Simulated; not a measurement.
# What HF and r²SCAN cost for ZnSiSO

ZnSiSO has 4 atoms, and is taken here as neutral and with spin multiplicity 3, which need not be its ground state. A run at the r²SCAN-D4/def2-SVP level (81 basis functions) needed 14 s, on 1 thread of an Intel Xeon at 2.5 GHz (Skylake/Cascade Lake). Every run below took under a minute.

Neighbour distances: Zn–S 2.43 Å, Zn–Si 2.46 Å, Si–O 1.51 Å. Single points, run with an electronic-structure code. Settings: unrestricted. Each one ran with 1 thread of an Intel Xeon at 2.5 GHz (Skylake/Cascade Lake).
- r²SCAN-D4 (def2-SVP, 81 functions; no search from other starts): 14 s; energy −2541.61693 hartree
- HF (STO-3G, 41 functions): 58 s; energy −2510.06684 hartree

No cost ratio is given, since the runs differ in settings. ⟨S²⟩ of the unrestricted determinant reaches 3.80, against 2.00 for a pure spin state.

The r²SCAN-D4/def2-SVP run was launched with `dft run input.yaml --threads 1 --pin off --max-ram 2610MiB --events-out events.jsonl --progress --plain --runs-dir runs`.

Each time is the wall time of a single run on a shared host, where other jobs can slow it. The times of the program are those of a development build of December 2026. Unless noted, its times include a search for a lower state from other starts. Results belong to these settings; their convergence is not shown here.
